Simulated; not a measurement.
# Si2HOClF at 2 levels of theory: results, times and hardware

Si2HOClF (SMILES O=[Si](Cl)[SiH+]F) has 6 atoms, and is taken here with a charge of +1 and with spin multiplicity 1. A run at the r²SCAN-D4/def2-SVP level (87 basis functions) took 5.4 s, on 1 thread of an AMD EPYC (Zen 3). Every run below took under ten seconds.

Neighbour distances include: Si–Cl 1.95 Å, Si–Si 2.39 Å, Si–F 1.59 Å, Si–O 1.50 Å. Single points, run with an electronic-structure code. Each one ran with 1 thread of an AMD EPYC (Zen 3).

| Method | Basis | Energy (hartree) | HOMO–LUMO gap (eV) | Wall time | Notes |
| --- | --- | --- | --- | --- | --- |
| r²SCAN-D4 | def2-SVP (87 functions) | −1213.97209 | 2.23 | 5.4 s | no search from other starts |
| HF | STO-3G (38 functions) | −1198.01339 | – | 0.98 s |  |

No cost ratio is given, since the runs differ in settings.

The r²SCAN-D4/def2-SVP run was launched with `dft run input.yaml --threads 1 --pin off --max-ram 2610MiB --events-out events.jsonl --progress --plain --runs-dir runs`.

Times are wall-clock times, each measured once on a host shared with other jobs, which makes it rough. The times of the program are those of a development build of December 2026. Unless noted, its times include a search for a lower state from other starts. Results belong to these settings; their convergence is not shown here.
